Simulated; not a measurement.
# Timings for C3H10SeSi: HF and r²SCAN

C3H10SeSi (SMILES C[Se]CC[SiH3]) has 15 atoms, and is taken here as neutral and with spin multiplicity 1. A run at the r²SCAN-D4/def2-SVP level (142 basis functions) finished in 2.0 s, on 4 threads of an Arm Neoverse V1.

Neighbour distances include: C–Se 1.95 to 1.97 Å, Si–C 1.91 Å, C–C 1.52 Å, Si–H 1.46 Å. Single points, computed with an electronic-structure code. Each run used 4 threads of an Arm Neoverse V1.

| Method | Basis | Energy (hartree) | Wall time | Notes |
| --- | --- | --- | --- | --- |
| r²SCAN-D4 | def2-SVP (142 functions) | −2810.79001 | 2.0 s | no search from other starts |
| HF | STO-3G (52 functions) | −2777.21797 | 0.24 s |  |

No ratio is drawn from the two times, since the runs differ in settings.

The r²SCAN-D4/def2-SVP run was launched with `dft run input.yaml --threads 4 --pin off --max-ram 7830MiB --events-out events.jsonl --progress --plain --runs-dir runs`.

Each time is the wall time of a single run on a shared host, where other jobs can slow it. The program was a development build of December 2026, and later builds may differ in speed. Unless noted, its times include a search for a lower state from other starts. The results hold for the settings shown, and need not be converged.
